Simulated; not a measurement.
# CH10AsBSi at 3 levels of theory: results, times and hardware

CH10AsBSi (SMILES C[BH2-][AsH2+][SiH3]) has 14 atoms, and is taken here as neutral and with spin multiplicity 1. A run at the CCSD(T)/def2-SVP level (128 basis functions) took 37 s, on 2 threads of an Intel Xeon at 2.5 GHz (Skylake/Cascade Lake).

Neighbour distances include: Si–As 2.38 Å, B–As 2.16 Å, B–C 1.61 Å, As–H 1.52 Å. Single points, run with an electronic-structure code. Hardware for each run: 2 threads of an Intel Xeon at 2.5 GHz (Skylake/Cascade Lake).
- MP2 (def2-TZVPP, 292 functions; 16 frozen orbitals): 26 s; energy −2592.23686 hartree, correlation energy −0.72258 hartree
- CCSD(T) (def2-SVP, 128 functions; 16 frozen orbitals): 37 s; energy −2591.74832 hartree, correlation energy −0.68776 hartree

No ratio is drawn from the two times, since the runs differ in settings.

Another geometry was used too. Neighbour distances include: Si–As 2.32 Å, B–As 2.13 Å, B–C 1.62 Å, As–H 1.49 Å. Single point, run with an electronic-structure code. Settings: def2-SVP (128 functions); no search from other starts. r²SCAN-D4 took 6.6 s on 2 threads of an Intel Xeon at 2.5 GHz (Skylake/Cascade Lake). Result: energy −2593.81707 hartree.

The CCSD(T)/def2-SVP run was launched with `dft run input.yaml --threads 2 --pin off --max-ram 4350MiB --events-out events.jsonl --progress --plain --runs-dir runs`.

Times are wall-clock times, each measured once on a host shared with other jobs, which makes it rough. The times of the program are those of a development build of December 2026. Unless noted, its times include a search for a lower state from other starts. The results hold for the settings shown, and need not be converged.
